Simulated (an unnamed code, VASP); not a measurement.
# ZrBr3 at 2 levels of theory: results, times and hardware

The system is a crystal of composition ZrBr3. A run at the r²SCAN level (8 atoms, 3×3×3 k mesh) took 5.8 min in VASP, with 1 MPI rank on an AMD EPYC 7R43 (Zen 3).

Starting cell: 8 atoms, space group R-3, edges of 7.208 Å, angles of 54.9°, 29.20 Å³ per atom. Relaxation of cell and atoms, computed with the unnamed code. Settings: plane waves to 420 eV with PAW; a 2×2×2 k mesh; no spin polarisation; PBE. Result: relaxed volume 31.19 Å³/atom, no gap.

Another cell: 8 atoms, space group R-3, edges of 6.708, 6.708 and 7.341 Å, angles of 62.8°, 117.2° and 120°, 30.38 Å³ per atom. Single point with forces and stress, run with VASP 6.6.1. Settings: plane waves to 550 eV with PAW (Br, Zr_sv); a 3×3×3 k mesh; no spin polarisation. r²SCAN took 5.8 min with 1 MPI rank on an AMD EPYC 7R43 (Zen 3). Result: no gap, pressure −0.2 GPa, largest force 0.154 eV/Å.

The time of r²SCAN includes a first step with PBE, which took 89 s.

Each step of the r²SCAN run was launched with `mpirun -np 1 vasp_std > vasp.out`.

Each time is the wall time of a single run on a shared host, where other jobs can slow it. The unnamed code was a development build of December 2026. The 2×2×2 mesh is coarse, and a denser one would cost more. Results belong to these settings; their convergence is not shown here.
